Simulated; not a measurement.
Timings for B4H6: PBE, CCSD(T) and more

B4H6 has 10 atoms, and is taken here as neutral and with spin multiplicity 1. A run at the CCSD(T)/def2-TZVPP level (208 basis functions) needed 57 s, on 2 threads of an Arm Neoverse V2. Every run below took under a minute.

Neighbour distances: B–B 1.47 to 1.70 Å, B–H 1.18 to 1.34 Å. Single points, computed with an electronic-structure code. Settings: def2-TZVPP (208 functions). Each run used 2 threads of an Arm Neoverse V2.

Method     Energy (hartree)  Correlation energy (hartree)  HOMO–LUMO gap (eV)  Wall time  Notes
PBE-D4     −102.74066        –                             –                   2.3 s
r²SCAN-D4  −102.84237        –                             –                   4.7 s
B3LYP-D4   −102.94336        –                             –                   2.8 s
PBE0-D4    −102.76676        –                             4.63                2.9 s
ωB97M-V    −102.83899        –                             –                   10 s
CCSD(T)    −102.62030        −0.52010                      –                   57 s       4 frozen orbitals

With matching settings and hardware, r²SCAN-D4 took about 2.0 times as long as PBE-D4, ωB97M-V about 4.3 times and CCSD(T) about 24 times.

The CCSD(T) run was launched with:
    dft run in.yaml --threads 2 --pin off --events-out ev --progress --plain --max-ram 4352MiB

Times are wall-clock times, each measured once on a host shared with other jobs, which makes it rough. The times of the program are those of a development build of December 2026. Unless noted, its times include a search for a lower state from other starts. The results hold for the settings shown, and need not be converged.
